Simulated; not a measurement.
# The cost of calculations on Cu4Te2

Cu4Te2 has 6 atoms, and is taken here as neutral and with spin multiplicity 1. A run at the PBE0-D4/def2-TZVP level (280 basis functions) took 18 s, on 4 threads of an Arm Neoverse V1. Every run below took under a minute.

Neighbour distances: Cu–Te 2.63 Å, Cu–Cu 2.42 Å. Single points, computed with an electronic-structure code. Settings: def2-TZVP (280 functions); no search from other starts; core potential. Hardware for each run: 4 threads of an Arm Neoverse V1.

| Method | Energy (hartree) | HOMO–LUMO gap (eV) | Wall time | Notes |
| --- | --- | --- | --- | --- |
| PBE-D4 | −7097.44009 | 1.03 | 8.5 s | started from an earlier run |
| PBE0-D4 | −7097.44649 | 2.74 | 18 s |  |

No cost ratio is given, since the runs differ in settings.

The PBE0-D4 run was launched with `dft run in.yaml --threads 4 --pin off --events-out ev --progress --plain --max-ram 4787MiB`.

Times are wall-clock times, each measured once on a shared host, where other jobs can slow it. The program was a development build of December 2026, and later builds may differ in speed. Results belong to these settings; their convergence is not shown here.
